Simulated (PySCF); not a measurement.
The cost of calculations on C6H9BO2

C6H9BO2 (SMILES C=C1CCC1=CB(O)O) has 18 atoms, and is taken here as neutral and with spin multiplicity 1. An NMR calculation at the PBE0/pcSseg-1 level (198 basis functions) needed 30 s in PySCF, on 1 thread of an Arm Neoverse V1. Every run below took under a minute.

Neighbour distances include: B–O 1.35 to 1.37 Å, C–C 1.32 to 1.54 Å, B–C 1.57 Å, O–H 0.95 to 0.96 Å. NMR calculations, computed with PySCF 2.14.0 (with in-house routines). Settings: pcSseg-1 (198 functions); density fitting. Each run used 1 thread of an Arm Neoverse V1.

Method  Mean C shielding (ppm)  Mean H shielding (ppm)  HOMO–LUMO gap (eV)  Wall time  Notes
BP86    80.6                    27.68                   3.35                53 s       also fields on a grid
PBE0    84.7                    27.68                   5.20                30 s       also field gradients

No ratio is drawn from the two times, since the runs differ in settings.

Times are wall-clock times, each measured once on a shared host, where other jobs can slow it. Results belong to these settings; their convergence is not shown here.
